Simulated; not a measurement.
# Zn2F2 at 10 levels of theory: results, times and hardware

Zn2F2 has 4 atoms, and is taken here with a charge of +1 and with spin multiplicity 2. A run at the CCSD(T)/def2-SVP level (90 basis functions) took 6.5 s, on 4 threads of an Arm Neoverse V1, building on an earlier run. Every run below took under ten seconds.

Neighbour distances: Zn–F 1.71 to 1.95 Å. Single points, computed with an electronic-structure code. Settings: unrestricted; no search from other starts; started from an earlier run. Each one ran with 4 threads of an Arm Neoverse V1.

| Method | Basis | Energy (hartree) | Correlation energy (hartree) | Wall time | Notes |
| --- | --- | --- | --- | --- | --- |
| BLYP-D4 | def2-TZVP (158 functions) | −3758.50614 | – | 3.0 s |  |
| PBE-D4 | def2-TZVP (158 functions) | −3757.61331 | – | 3.1 s | also forces |
| r²SCAN-D4 | def2-TZVP (158 functions) | −3758.22595 | – | 6.0 s |  |
| HF | def2-TZVP (158 functions) | −3754.40412 | – | 2.6 s |  |
| BHLYP-D4 | def2-TZVP (158 functions) | −3758.19678 | – | 4.4 s |  |
| HSE06-D4 | def2-TZVP (158 functions) | −3757.64061 | – | 4.2 s |  |
| PBE0-D4 | def2-TZVP (158 functions) | −3757.65110 | – | 4.5 s |  |
| MP2 | def2-TZVP (158 functions) | −3755.69385 | −1.28973 | 3.1 s | 20 frozen orbitals |
| RPA@PBE | def2-TZVP (158 functions) | −3756.02416 | −1.72184 | 4.5 s | 20 frozen orbitals |
| CCSD(T) | def2-SVP (90 functions) | −3754.58506 | −0.91629 | 6.5 s | 20 frozen orbitals |

No ratio to PBE-D4/def2-TZVP is drawn for the higher levels, since the runs differ in settings.

The CCSD(T)/def2-SVP run was launched with `dft run in.yaml --threads 4 --pin off --events-out ev --progress --plain --max-ram 3916MiB`.

Times are wall-clock times, each measured once on a host shared with other jobs, which makes it rough. The program was a development build of December 2026, and later builds may differ in speed. Results belong to these settings; their convergence is not shown here.
